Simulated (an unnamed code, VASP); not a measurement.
C3H2F at 2 levels of theory: results, times and hardware

The system is a periodic cell of composition C3H2F. A relaxation of cell and atoms at the r²SCAN-D3(BJ) level (24 atoms, 4×4×4 k mesh) took 3.2 min in the unnamed code, on 4 threads of an Arm Neoverse V1.

Starting cell: 24 atoms, space group P2_1/c, edges of 5.872, 6.324 and 7.031 Å, angles of 90°, 101° and 90°, 10.68 Å³ per atom. Relaxation of cell and atoms, run with the unnamed code. Settings: plane waves to 500 eV with PAW; a 4×4×4 k mesh; no spin polarisation. r²SCAN-D3(BJ) took 3.2 min on 4 threads of an Arm Neoverse V1. Result: relaxed volume 10.04 Å³/atom, gap 4.21 eV.

The cell is the same as at the start above. Single point with forces and stress, computed with VASP 6.6.1. Settings: plane waves to 520 eV with PAW (C, F, H); a 4×4×4 k mesh; no spin polarisation; PBE-D3(BJ). Result: gap 3.95 eV, pressure 0.3 GPa, largest force 0.361 eV/Å.

The r²SCAN-D3(BJ) run was launched with:
    dft run input.yaml --threads 4 --pin off --max-ram 9216MiB --backend cpu --events-out ev --progress --plain --runs-dir out

Each time is the wall time of a single run on a host shared with other jobs, which makes it rough. The unnamed code was a development build of December 2026, and later builds may differ in speed. Gaps are read on the k mesh, which can miss the band edges. The results hold for the settings shown, and need not be converged.
